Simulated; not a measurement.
# What r²SCAN and CCSD(T) cost for C3H7ClO2Si2

C3H7ClO2Si2 (SMILES C#C[SiH](Cl)OCO[SiH3]) has 15 atoms, and is taken here as neutral and with spin multiplicity 1. A run at the CCSD(T)/def2-SVP level (159 basis functions) took 49 s, on 4 threads of an Arm Neoverse V1.

Neighbour distances include: Si–Cl 2.08 Å, Si–O 1.66 to 1.68 Å, Si–C 1.82 Å, C–O 1.40 Å. Single points, run with an electronic-structure code. Each run used 4 threads of an Arm Neoverse V1.

| Method | Basis | Energy (hartree) | Correlation energy (hartree) | Wall time | Notes |
| --- | --- | --- | --- | --- | --- |
| MP2 | def2-TZVPP (379 functions) | −1306.36059 | −1.36290 | 14 s | 20 frozen orbitals |
| CCSD(T) | def2-SVP (159 functions) | −1305.48091 | −1.17367 | 49 s | 20 frozen orbitals |

No ratio is drawn from the two times, since the runs differ in settings.

Another geometry was used too. Neighbour distances include: Si–Cl 2.02 Å, Si–O 1.62 to 1.63 Å, Si–C 1.85 Å, C–O 1.37 to 1.38 Å. Single point, run with an electronic-structure code. Settings: def2-SVP (159 functions); no search from other starts. r²SCAN-D4 took 2.8 s on 4 threads of an Arm Neoverse V1. Result: energy −1307.44698 hartree.

The CCSD(T)/def2-SVP run was launched with `dft run input.yaml --threads 4 --pin off --max-ram 7830MiB --events-out events.jsonl --progress --plain --runs-dir runs`.

Each time is the wall time of a single run on a host shared with other jobs, which makes it rough. The program was a development build of December 2026, and later builds may differ in speed. Unless noted, its times include a search for a lower state from other starts. The results hold for the settings shown, and need not be converged.
